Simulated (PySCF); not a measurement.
# CH4AlClS: results and run times by method

CH4AlClS (SMILES [CH3][Al]([SH])[Cl]) has 8 atoms, and is taken here as neutral and with spin multiplicity 1. A run at the CCSD(T)/6-31G* level (76 basis functions) took 12 s in PySCF, on 1 thread of an Arm Neoverse V1.

Neighbour distances include: Al–Cl 2.10 Å, Al–S 2.18 Å, Al–C 1.93 Å, S–H 1.34 Å. Single points, run with PySCF 2.14.0. Each run used 1 thread of an Arm Neoverse V1.
- PBE (6-31G, 56 functions; also forces): 20 s; energy −1140.77335 hartree, HOMO–LUMO gap 5.01 eV, dipole 1.41 D
- HF (def2-SVP, 88 functions; also forces): 5.4 s; energy −1138.90748 hartree, HOMO–LUMO gap 12.86 eV, dipole 1.01 D
- B3LYP (6-31G*, 80 functions; Cartesian functions; also forces): 31 s; energy −1141.46205 hartree, HOMO–LUMO gap 6.65 eV, dipole 1.21 D
- PBE0 (def2-SVP, 88 functions; also forces): 32 s; energy −1140.63433 hartree, HOMO–LUMO gap 7.16 eV, dipole 0.94 D
- MP2 (def2-SVP, 88 functions; 16 frozen orbitals; also forces): 11 s; energy −1139.37387 hartree, correlation energy −0.46639 hartree
- CCSD(T) (6-31G*, 76 functions; 16 frozen orbitals): 12 s; energy −1139.70925 hartree, correlation energy −0.48683 hartree

On like hardware and at like settings, MP2/def2-SVP took about 0.34 times as long as PBE0/def2-SVP. A ratio under one can come from fewer iterations or a quieter host. No ratio to PBE0/def2-SVP is drawn for CCSD(T)/6-31G*, since the runs differ in settings.

The CCSD(T)/6-31G* run was launched with `OMP_NUM_THREADS=1 python calc.py`.

Times are wall-clock times, each measured once on a shared host, where other jobs can slow it. The results hold for the settings shown, and need not be converged.
